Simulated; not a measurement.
# What PBE and r²SCAN cost for SnGe3O8

The system is a crystal of composition SnGe3O8. A run at the r²SCAN level (12 atoms, 6×6×6 k mesh) finished in 21 s, on 4 threads of an AMD EPYC 9R45 (Zen 5). Every run below took under a minute.

Cell: 12 atoms, space group Immm, edges of 5.473 Å, angles of 113.7°, 108.1° and 106.8°, 10.47 Å³ per atom. Single points with forces and stress, run with an electronic-structure code. Settings: no spin polarisation. Each run used 4 threads of an AMD EPYC 9R45 (Zen 5).

| Method | Basis | k mesh | Gap (eV) | Pressure (GPa) | Largest force (eV/Å) | Wall time | Notes |
| --- | --- | --- | --- | --- | --- | --- | --- |
| LDA | PAW, 420 eV | 6×6×6 | 0.79 | −12.8 | 0.172 | 14 s | also bands on a path, DOS, populations and fields on a grid |
| PBE | PAW, 420 eV | 4×4×4 | 0.90 | 0.0 | 0.004 | 1.3 s |  |
| r²SCAN | PAW, 500 eV | 6×6×6 | 1.55 | −9.7 | 0.108 | 21 s | also bands on a path, DOS and populations |

No ratio to PBE is drawn for r²SCAN, since the runs differ in settings.

The r²SCAN run was launched with `dft run input.yaml --threads 4 --pin off --max-ram 8192MiB --backend cpu --events-out ev --progress --plain --runs-dir out`.

Times are wall-clock times, each measured once on a shared host, where other jobs can slow it. The program was a development build of December 2026, and later builds may differ in speed. Gaps are read on the k mesh, which can miss the band edges. Results belong to these settings; their convergence is not shown here.
